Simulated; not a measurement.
Timings for B3: PBE, CCSD(T) and more

B3 has 3 atoms, and is taken here as neutral and with spin multiplicity 2. A run at the CCSD(T)/def2-QZVPP level (171 basis functions) needed 2.0 min, on 4 threads of an Arm Neoverse V2. Every run below took under five minutes.

Neighbour distances: B–B 1.52 Å. Single points, computed with an electronic-structure code. Settings: unrestricted.

Method   Basis                       Energy (hartree)  Correlation energy (hartree)  Dipole (D)  Wall time  Hardware                                            Notes
PBE      cc-pVDZ (42 functions)      −74.10099         –                             –           8.0 s      1 thread, Arm Neoverse V1
B97M-V   cc-pVDZ (42 functions)      −74.26243         –                             –           36 s       1 thread, Arm Neoverse V1
r²SCAN   cc-pVDZ (42 functions)      −74.18179         –                             0.16        22 s       1 thread, Arm Neoverse V1                           also forces
HF       cc-pVDZ (42 functions)      −73.78993         –                             –           1.4 s      1 thread, Arm Neoverse V1
B3LYP    cc-pVDZ (42 functions)      −74.22817         –                             –           7.5 s      1 thread, Arm Neoverse V1
r²SCANh  cc-pVDZ (42 functions)      −74.17881         –                             –           19 s       1 thread, Arm Neoverse V1
ωB97M-V  cc-pVDZ (42 functions)      −74.17498         –                             0.27        20 s       1 thread, Arm Neoverse V1                           also forces
B2PLYP   cc-pVDZ (42 functions)      −74.12577         –                             –           4.2 s      1 thread, Arm Neoverse V1                           3 frozen orbitals
MP2      cc-pVDZ (42 functions)      −73.92072         −0.13079                      –           1.8 s      1 thread, Arm Neoverse V1                           3 frozen orbitals
RPA@PBE  cc-pVDZ (42 functions)      −74.08440         −0.33799                      –           8.0 s      1 thread, Arm Neoverse V1                           3 frozen orbitals
CCSD(T)  cc-pVDZ (42 functions)      −73.97217         −0.18224                      –           15 s       1 thread, Arm Neoverse V1                           3 frozen orbitals; also forces
CCSD(T)  def2-TZVPP (93 functions)   −74.02070         −0.21622                      –           19 s       1 × NVIDIA H100 + 2 threads, AMD EPYC 7R13 (Zen 3)  3 frozen orbitals
CCSD(T)  def2-QZVPP (171 functions)  −74.03398         −0.22694                      –           2.0 min    4 threads, Arm Neoverse V2                          3 frozen orbitals

No ratio to PBE/cc-pVDZ is drawn for the higher levels, because of different hardware or settings or searches for a lower state. ⟨S²⟩ of the unrestricted determinant reaches 2.49, against 0.75 for a pure spin state. MP2/cc-pVDZ gives 72 % of the correlation energy of CCSD(T)/cc-pVDZ. The T1 diagnostic reaches 0.075, so coupled cluster is less dependable here than usual.

The CCSD(T)/def2-QZVPP run was launched with:
    dft run in.yaml --threads 4 --pin off --events-out ev --progress --plain --max-ram 9574MiB

Times are wall-clock times, each measured once on a host shared with other jobs, which makes it rough. Other jobs may have used the GPU too. The times of the program are those of a development build of December 2026. Unless noted, its times include a search for a lower state from other starts. Results belong to these settings; their convergence is not shown here.
